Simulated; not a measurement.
# What PBE and CCSD(T) cost for SiH4OF

SiH4OF has 7 atoms, and is taken here with a charge of +1 and with spin multiplicity 1. A run at the CCSD(T)/def2-TZVPP level (160 basis functions) needed 27 s, on 2 threads of an Arm Neoverse V1. Every run below took under a minute.

Neighbour distances include: Si–F 1.92 Å, Si–O 1.58 Å, Si–H 1.46 to 1.47 Å, F–H 0.94 Å. Single points, computed with an electronic-structure code. Settings: def2-TZVPP (160 functions). Each one ran with 2 threads of an Arm Neoverse V1.
- PBE-D4: 1.4 s; energy −466.47961 hartree
- r²SCAN-D4: 3.5 s; energy −466.70283 hartree
- B3LYP-D4: 1.9 s; energy −466.83865 hartree
- PBE0-D4: 1.8 s; energy −466.50958 hartree, HOMO–LUMO gap 9.17 eV
- ωB97M-V: 7.5 s; energy −466.73523 hartree
- CCSD(T) (7 frozen orbitals): 27 s; energy −466.09007 hartree, correlation energy −0.65231 hartree

On like hardware and at like settings, r²SCAN-D4 took about 2.5 times as long as PBE-D4, ωB97M-V about 5.4 times and CCSD(T) about 19 times.

The CCSD(T) run was launched with `dft run in.yaml --threads 2 --pin off --events-out ev --progress --plain --max-ram 4352MiB`.

Each time is the wall time of a single run on a shared host, where other jobs can slow it. The program was a development build of December 2026, and later builds may differ in speed. Unless noted, its times include a search for a lower state from other starts. The results hold for the settings shown, and need not be converged.
